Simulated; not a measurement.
What BLYP and MP2 cost for Mn3O3

Mn3O3 has 6 atoms, and is taken here with a charge of +1 and with spin multiplicity 1. A run at the MP2/def2-TZVP level (228 basis functions) took 2.2 min, on 4 threads of an AMD EPYC 7R43 (Zen 3), building on an earlier run. Every run below took under five minutes.

Neighbour distances: Mn–Mn 1.67 to 3.47 Å, Mn–O 1.66 to 1.77 Å, O–O 1.39 Å. Single points, computed with an electronic-structure code. Settings: def2-TZVP (228 functions); no search from other starts; started from an earlier run. Each run used 4 threads of an AMD EPYC 7R43 (Zen 3).

Method     Energy (hartree)  Correlation energy (hartree)  HOMO–LUMO gap (eV)  Wall time  Notes
BLYP-D4    −3678.58697       –                             0.26                6.5 s
revPBE-D4  −3678.05259       –                             0.23                5.5 s
r²SCAN-D4  −3678.14497       –                             0.56                14 s
B3LYP-D4   −3678.31306       –                             1.93                25 s
PBE0-D4    −3677.27891       –                             2.33                29 s
MP2        −3675.26465       −2.30925                      –                   2.2 min    18 frozen orbitals

No ratio to BLYP-D4 is drawn for the higher levels, because of a start from an earlier run.

The MP2 run was launched with:
    dft run in.yaml --threads 4 --pin off --events-out ev --progress --plain --max-ram 4787MiB

Each time is the wall time of a single run on a host shared with other jobs, which makes it rough. The program was a development build of December 2026, and later builds may differ in speed. The results hold for the settings shown, and need not be converged.
